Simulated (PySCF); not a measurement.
# What X3LYP and PBE0 cost for C3H8BrSi

C3H8BrSi (SMILES CC(C)[SiH-]Br) has 13 atoms, and is taken here with a charge of −1 and with spin multiplicity 1. A TDDFT calculation at the PBE0/def2-SVPD level (189 basis functions) took 30 s in PySCF, on 1 thread of an Arm Neoverse V1. Every run below took under a minute.

Neighbour distances include: Si–Br 2.41 Å, Si–C 1.93 Å, C–C 1.52 Å, Si–H 1.50 Å. TDDFT calculations with polarisability, run with PySCF 2.14.0 (with in-house routines). Settings: density fitting. Hardware for each run: 1 thread of an Arm Neoverse V1.
- PBE0 (def2-SVPD, 189 functions; 6 singlets and 2 triplets): 30 s; lowest singlet excitation 3.39 eV, HOMO–LUMO gap 4.29 eV
- X3LYP (def2-SVP, 132 functions; 1 singlet and 2 triplets; continuum solvent, chloroform): 15 s; lowest singlet excitation 4.22 eV, HOMO–LUMO gap 5.18 eV

No ratio is drawn from the two times, since the runs differ in settings.

Times are wall-clock times, each measured once on a shared host, where other jobs can slow it. The results hold for the settings shown, and need not be converged.
